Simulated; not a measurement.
# How long does r²SCAN take for C4H7F?

C4H7F has 12 atoms, and is taken here with a charge of +1 and with spin multiplicity 2. A run at the r²SCAN-D4/def2-SVP level (105 basis functions) took 2.7 s, on 2 threads of an Intel Xeon at 2.7 GHz. Every run below took under ten seconds.

Neighbour distances: C–F 1.31 Å, C–C 1.46 to 1.65 Å, C–H 1.08 to 1.10 Å. Single points, run with an electronic-structure code. Settings: unrestricted. Each run used 2 threads of an Intel Xeon at 2.7 GHz.

| Method | Basis | Energy (hartree) | Wall time | Notes |
| --- | --- | --- | --- | --- |
| r²SCAN-D4 | def2-SVP (105 functions) | −255.77405 | 2.7 s | no search from other starts |
| HF | STO-3G (32 functions) | −251.42652 | 0.26 s |  |

No ratio is drawn from the two times, since the runs differ in settings.

The r²SCAN-D4/def2-SVP run was launched with `dft run input.yaml --threads 2 --pin off --max-ram 4350MiB --events-out events.jsonl --progress --plain --runs-dir runs`.

Each time is the wall time of a single run on a host shared with other jobs, which makes it rough. The times of the program are those of a development build of December 2026. Unless noted, its times include a search for a lower state from other starts. The results hold for the settings shown, and need not be converged.
